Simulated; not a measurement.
# What PBE and RPA@PBE cost for C7H17InO

C7H17InO has 26 atoms, and is taken here as neutral and with spin multiplicity 1. A run at the RPA@PBE/def2-SVP level (223 basis functions) finished in 14 s, on 4 threads of an Arm Neoverse V1, building on an earlier run. Every run below took under a minute.

Neighbour distances include: In–O 2.03 Å, In–C 2.16 to 2.17 Å, C–O 1.40 Å, C–C 1.52 to 1.53 Å. Single points, run with an electronic-structure code. Settings: no search from other starts; core potential. Each one ran with 4 threads of an Arm Neoverse V1.

| Method | Basis | Energy (hartree) | Correlation energy (hartree) | HOMO–LUMO gap (eV) | Wall time | Notes |
| --- | --- | --- | --- | --- | --- | --- |
| PBE-D4 | def2-SVP (223 functions) | −541.61182 | – | 3.78 | 4.3 s | started from an earlier run |
| r²SCAN-D4 | def2-TZVP (400 functions) | −542.33548 | – | 4.29 | 16 s | started from an earlier run |
| PBE0-D4 | def2-SVP (223 functions) | −541.66894 | – | 5.86 | 7.0 s | started from an earlier run |
| PBE-QIDH | def2-SVP (223 functions) | −541.23351 | – | – | 33 s | 12 frozen orbitals; also forces |
| MP2 | def2-SVP (223 functions) | −540.06915 | −1.29635 | – | 6.5 s | 12 frozen orbitals; started from an earlier run |
| RPA@PBE | def2-SVP (223 functions) | −540.84818 | −2.15975 | – | 14 s | 12 frozen orbitals; started from an earlier run |

No ratio to PBE-D4/def2-SVP is drawn for the higher levels, because of different settings or a start from an earlier run.

The RPA@PBE/def2-SVP run was launched with `dft run in.yaml --threads 4 --pin off --events-out ev --progress --plain --max-ram 6963MiB`.

Each time is the wall time of a single run on a shared host, where other jobs can slow it. The times of the program are those of a development build of December 2026. Results belong to these settings; their convergence is not shown here.
